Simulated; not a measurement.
The cost of calculations on Al2Si

Al2Si has 3 atoms, and is taken here as neutral and with spin multiplicity 1. A run at the CCSD(T)/def2-TZVPP level (126 basis functions) finished in 3.1 s, on 4 threads of an Arm Neoverse V2, building on an earlier run. Every run below took under ten seconds.

Neighbour distances: Al–Si 2.41 Å, Al–Al 2.78 Å. Single points, run with an electronic-structure code. Settings: no search from other starts; started from an earlier run. Each run used 4 threads of an Arm Neoverse V2.

Method     Basis                       Energy (hartree)  Correlation energy (hartree)  HOMO–LUMO gap (eV)  Dipole (D)  Wall time  Notes
PBE-D4     def2-TZVP (111 functions)   −773.81153        –                             –                   2.07        1.2 s      also forces
r²SCAN-D4  def2-TZVP (111 functions)   −774.12214        –                             –                   –           4.2 s
HF         def2-TZVP (111 functions)   −772.63520        –                             5.26                –           0.75 s
LC-ωPBE    def2-TZVP (111 functions)   −773.90579        –                             5.17                –           2.2 s
PBE0-D4    def2-TZVP (111 functions)   −773.86894        –                             1.15                –           4.2 s
CCSD(T)    def2-TZVPP (126 functions)  −772.89678        −0.26141                      –                   –           3.1 s      15 frozen orbitals

No ratio to PBE-D4/def2-TZVP is drawn for the higher levels, since the runs differ in settings.

The CCSD(T)/def2-TZVPP run was launched with:
    dft run in.yaml --threads 4 --pin off --events-out ev --progress --plain --max-ram 3916MiB

Times are wall-clock times, each measured once on a shared host, where other jobs can slow it. The times of the program are those of a development build of December 2026. Results belong to these settings; their convergence is not shown here.
